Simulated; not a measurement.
# How long does PBE0 take for C22H24Se3Si2?

C22H24Se3Si2 (SMILES C[Si](C)(C)C#Cc1ccc(-c2ccc(-c3ccc(C#C[Si](C)(C)C)[se]3)[se]2)[se]1) has 51 atoms, and is taken here as neutral and with spin multiplicity 1. A run at the PBE0-D4/def2-TZVP level (1044 basis functions) took 2.4 min, on one NVIDIA H100 GPU and 2 threads of an AMD EPYC 7R13 (Zen 3), building on an earlier run.

Neighbour distances: C–Se 1.89 to 1.90 Å, Si–C 1.85 to 1.89 Å, C–C 1.24 to 1.44 Å, C–H 1.10 to 1.11 Å. Single points, computed with an electronic-structure code. Settings: no search from other starts; density fitting; started from an earlier run. Each run used one NVIDIA H100 GPU and 2 threads of an AMD EPYC 7R13 (Zen 3).
- PBE-D4 (def2-SVP, 560 functions): 39 s; energy −8632.31423 hartree, HOMO–LUMO gap 1.66 eV
- r²SCAN-D4 (def2-TZVP, 1044 functions; also forces): 38 s; energy −8636.17758 hartree, HOMO–LUMO gap 1.74 eV, dipole 0.56 D
- PBE0-D4 (def2-TZVP, 1044 functions; also forces): 2.4 min; energy −8634.65762 hartree, HOMO–LUMO gap 2.87 eV, dipole 0.56 D

No ratio to PBE-D4/def2-SVP is drawn for r²SCAN-D4/def2-TZVP or PBE0-D4/def2-TZVP, since the runs differ in settings. A busy host probably lengthened the run of r²SCAN-D4/def2-TZVP.

The PBE0-D4/def2-TZVP run was launched with `dft run in.yaml --threads 2 --pin off --events-out ev --progress --plain --max-ram 32768MiB --backend cuda --devices 0, --max-vram 18GiB`.

Each time is the wall time of a single run on a shared host, where other jobs can slow it. Other jobs may have used the GPU too. The times of the program are those of a development build of December 2026. The results hold for the settings shown, and need not be converged.
